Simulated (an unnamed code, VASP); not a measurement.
What PBE and r²SCAN cost for Rh2S

The system is a crystal of composition Rh2S. A run at the r²SCAN level (6 atoms, 8×8×8 k mesh) finished in 6.5 min in VASP, with 1 MPI rank on an Intel Xeon Platinum 8259CL (Cascade Lake).

Cell: 6 atoms, space group Fd-3m, edges of 5.032 Å, angles of 60°, 15.01 Å³ per atom. Single point with forces, stress, bands on a path, DOS, Bader charges, populations and fields on a grid, run with the unnamed code. Settings: plane waves to 420 eV with PAW; a 6×6×6 k mesh; no spin polarisation; started from an earlier run; PBE. Result: no gap, pressure 10.7 GPa.

Another cell: 6 atoms, space group Fd-3m, edges of 4.986 Å, angles of 60°, 14.61 Å³ per atom. Single point with fields on a grid, computed with VASP 6.6.1. Settings: plane waves to 550 eV with PAW (Rh_pv, S); an 8×8×8 k mesh; no spin polarisation. r²SCAN took 6.5 min with 1 MPI rank on an Intel Xeon Platinum 8259CL (Cascade Lake). Result: no gap, pressure 14.0 GPa.

The time of r²SCAN includes a first step with PBE, which took 99 s.

Each step of the r²SCAN run was launched with:
    mpirun -np 1 vasp_std > vasp.out

Times are wall-clock times, each measured once on a host shared with other jobs, which makes it rough. The results hold for the settings shown, and need not be converged.
